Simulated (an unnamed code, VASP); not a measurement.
# How long does r²SCAN take for SrFe2O4?

The system is a crystal of composition SrFe2O4. A run at the r²SCAN level (7 atoms, 8×8×8 k mesh) finished in 22 min in VASP, with 1 MPI rank on an AMD EPYC (Zen 5).

Starting cell: 7 atoms, space group R-3m, edges of 8.682 Å, angles of 24.1°, 13.67 Å³ per atom. Relaxation of cell and atoms, run with the unnamed code. Settings: plane waves to 420 eV with PAW; a 12×12×12 k mesh; no spin polarisation; PBE. Result: relaxed volume 12.31 Å³/atom, no gap.

Another cell: 7 atoms, space group R-3m, edges of 3.523, 3.523 and 8.866 Å, angles of 101.5°, 90° and 120°, 13.25 Å³ per atom. Single point with forces and stress, computed with VASP 6.6.1. Settings: plane waves to 660 eV with PAW (Fe, O, Sr_sv); an 8×8×8 k mesh; no spin polarisation. r²SCAN took 22 min with 1 MPI rank on an AMD EPYC (Zen 5). Result: no gap, pressure −11.2 GPa, largest force 5.487 eV/Å.

The forces show that the atoms are well away from equilibrium. The time of r²SCAN includes a first step with PBE, which took 5.9 min.

Each step of the r²SCAN run was launched with `mpirun -np 1 vasp_std > vasp.out`.

Times are wall-clock times, each measured once on a host shared with other jobs, which makes it rough. The unnamed code was a development build of December 2026. Results belong to these settings; their convergence is not shown here.
